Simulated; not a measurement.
# CH4F2GeO: results and run times by method

CH4F2GeO (SMILES O[CH](F)[GeH2][F]) has 9 atoms, and is taken here as neutral and with spin multiplicity 1. A run at the CCSD(T)/def2-TZVPP level (228 basis functions) needed 2.8 min, on 4 threads of an Arm Neoverse V2. Every run below took under five minutes.

Neighbour distances include: Ge–F 1.74 Å, Ge–C 1.98 Å, C–F 1.39 Å, C–O 1.38 Å. Single points, run with an electronic-structure code. Each one ran with 4 threads of an Arm Neoverse V2.

| Method | Basis | Energy (hartree) | Correlation energy (hartree) | HOMO–LUMO gap (eV) | Dipole (D) | Wall time | Notes |
| --- | --- | --- | --- | --- | --- | --- | --- |
| PBE-D4 | def2-TZVPP (228 functions) | −2391.95637 | – | 6.03 | 2.65 | 1.8 s | also forces |
| r²SCAN-D4 | def2-TZVPP (228 functions) | −2392.43744 | – | 6.74 | 2.71 | 3.3 s | also forces |
| B3LYP-D4 | def2-TZVPP (228 functions) | −2392.64496 | – | 7.93 | 2.73 | 3.2 s | also forces |
| PBE0-D4 | def2-TZVPP (228 functions) | −2392.01137 | – | 8.43 | – | 2.2 s |  |
| ωB97X-V | def2-TZVPP (228 functions) | −2392.29413 | – | 12.89 | – | 6.0 s |  |
| B2PLYP | def2-TZVPP (228 functions) | −2392.02965 | – | – | – | 4.1 s | 13 frozen orbitals |
| MP2 | def2-QZVPP (437 functions) | −2391.02587 | −1.50428 | – | – | 16 s | 13 frozen orbitals |
| CCSD(T) | def2-TZVPP (228 functions) | −2390.68097 | −1.21615 | – | – | 2.8 min | 13 frozen orbitals |

On like hardware and at like settings, r²SCAN-D4/def2-TZVPP took about 1.8 times as long as PBE-D4/def2-TZVPP, and B3LYP-D4/def2-TZVPP about 1.8 times. No ratio to PBE-D4/def2-TZVPP is drawn for the other higher levels, since the runs differ in settings.

The CCSD(T)/def2-TZVPP run was launched with `dft run in.yaml --threads 4 --pin off --events-out ev --progress --plain --max-ram 10444MiB`.

Times are wall-clock times, each measured once on a shared host, where other jobs can slow it. The times of the program are those of a development build of December 2026. Unless noted, its times include a search for a lower state from other starts. The results hold for the settings shown, and need not be converged.
